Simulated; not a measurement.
# What PBE and CCSDT(Q) cost for GaNH

GaNH has 3 atoms, and is taken here as neutral and with spin multiplicity 6, which need not be its ground state. A run at the CCSDT(Q)/cc-pVDZ level (46 basis functions) finished in 8.5 s, on 1 thread of an Arm Neoverse V2.

Neighbour distances: Ga–N 1.99 Å, Ga–H 1.62 Å. Single points, computed with an electronic-structure code. Each one ran with 1 thread of an Arm Neoverse V2.

| Method | Basis | Energy (hartree) | Correlation energy (hartree) | Wall time | Notes |
| --- | --- | --- | --- | --- | --- |
| PBE | cc-pVDZ (46 functions) | −1979.50242 | – | 1.1 s | unrestricted |
| r²SCAN | cc-pVDZ (46 functions) | −1979.83270 | – | 3.2 s | unrestricted |
| HF | cc-pVDZ (46 functions) | −1978.05055 | – | 0.51 s | unrestricted |
| B3LYP | cc-pVDZ (46 functions) | −1979.91224 | – | 1.6 s | unrestricted |
| PBE0 | cc-pVDZ (46 functions) | −1979.55082 | – | 1.6 s | unrestricted |
| ωB97M-V | cc-pVDZ (46 functions) | −1979.73674 | – | 7.5 s | unrestricted |
| B2PLYP | cc-pVDZ (46 functions) | −1979.39578 | – | 1.6 s | 15 frozen orbitals; unrestricted |
| RPA@PBE | cc-pVDZ (46 functions) | −1978.27588 | −0.26574 | 1.6 s | 15 frozen orbitals; unrestricted |
| MRCISD+Q(7,8) | STO-3G (24 functions) | −1955.27437 | – | 3.1 s | frozen core; restricted open-shell |
| CCSD(T) | cc-pVDZ (46 functions) | −1978.19648 | −0.14593 | 1.6 s | 15 frozen orbitals; unrestricted |
| CCSDT(Q) | cc-pVDZ (46 functions) | −1978.19751 | −0.14695 | 8.5 s | 15 frozen orbitals; unrestricted |

No ratio to PBE/cc-pVDZ is drawn for the higher levels, because of different settings or searches for a lower state. CCSDT(Q)/cc-pVDZ lies 1.03 millihartree below CCSD(T)/cc-pVDZ.

The CCSDT(Q)/cc-pVDZ run was launched with `dft run in.yaml --threads 1 --pin off --events-out ev --progress --plain --max-ram 2393MiB`.

Times are wall-clock times, each measured once on a host shared with other jobs, which makes it rough. The times of the program are those of a development build of December 2026. Unless noted, its times include a search for a lower state from other starts. The results hold for the settings shown, and need not be converged.
